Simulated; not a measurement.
# How long does PBE0 take for AlSiH5OClF?

AlSiH5OClF has 10 atoms, and is taken here as neutral and with spin multiplicity 1. A geometry optimisation at the PBE0-D4/6-31G* level (97 basis functions) needed 2.7 min, on 2 threads of an Arm Neoverse N1. Every run below took under five minutes.

Neighbour distances at the start include: Al–F 1.68 Å, Si–O 1.65 Å, Al–O 1.69 Å, Cl–H 1.33 Å. No bond of normal length joins AlSiH4OF and HCl, which come within 2.12 Å. Geometry optimisation, run with an electronic-structure code. Settings: 6-31G* (97 functions). PBE0-D4 took 2.7 min on 2 threads of an Arm Neoverse N1. Result: energy −1169.73608 hartree, dipole 1.60 D.

Neighbour distances at the start include: Al–F 1.67 Å, Si–O 1.67 Å, Al–O 1.69 Å, Cl–H 1.34 Å. No bond of normal length joins AlSiH4OF and HCl, which come within 1.86 Å. Geometry optimisation, computed with an electronic-structure code. Settings: def2-SVP (107 functions). PBE took 13 s on 2 threads of an AMD EPYC 9B45 (Zen 5). Result: energy −1169.24107 hartree, dipole 3.38 D.

The PBE0-D4/6-31G* run was launched with `dft run input.yaml --threads 2 --pin off --max-ram 3072MiB --backend cpu --events-out ev --progress --plain --runs-dir out`.

Each time is the wall time of a single run on a shared host, where other jobs can slow it. The times of the program are those of a development build of December 2026. Unless noted, its times include a search for a lower state from other starts. Results belong to these settings; their convergence is not shown here.
